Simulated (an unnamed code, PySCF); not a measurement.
# C5H6FNSi: results and run times by method

C5H6FNSi (SMILES C=CC(=CC#N)[SiH2]F) has 14 atoms, and is taken here as neutral and with spin multiplicity 1. A run at the CCSD(T)/def2-SVP level (146 basis functions) took 40 s in the unnamed code, on 4 threads of an Arm Neoverse V1.

Neighbour distances include: Si–F 1.63 Å, Si–C 1.89 Å, C–N 1.16 Å, C–C 1.34 to 1.46 Å. Single points, run with the unnamed code. Hardware for each run: 4 threads of an Arm Neoverse V1.
- MP2 (def2-TZVPP, 343 functions; 12 frozen orbitals): 16 s; energy −637.15905 hartree, correlation energy −1.34006 hartree
- CCSD(T) (def2-SVP, 146 functions; 12 frozen orbitals): 40 s; energy −636.48345 hartree, correlation energy −1.17778 hartree

No cost ratio is given, since the runs differ in settings.

Another geometry was used too. Neighbour distances include: Si–F 1.61 Å, Si–C 1.90 Å, C–N 1.15 Å, C–C 1.33 to 1.45 Å. NMR calculation with field gradients and fields on a grid, computed with PySCF 2.14.0 (with in-house routines). Settings: pcSseg-1 (173 functions); density fitting; PBE0. Result: mean C shielding 48.9 ppm, mean H shielding 25.65 ppm, HOMO–LUMO gap 5.12 eV.

Neighbour distances include: Si–F 1.61 Å, Si–C 1.90 Å, C–N 1.15 Å, C–C 1.33 to 1.45 Å. Single point, run with the unnamed code. Settings: def2-SVP (146 functions); no search from other starts. r²SCAN-D4 took 2.2 s on 4 threads of an Arm Neoverse V1. Result: energy −637.65435 hartree.

The CCSD(T)/def2-SVP run was launched with `dft run input.yaml --threads 4 --pin off --max-ram 7830MiB --events-out events.jsonl --progress --plain --runs-dir runs`.

Each time is the wall time of a single run on a host shared with other jobs, which makes it rough. The unnamed code was a development build of December 2026, and later builds may differ in speed. Unless noted, its times include a search for a lower state from other starts. The results hold for the settings shown, and need not be converged.
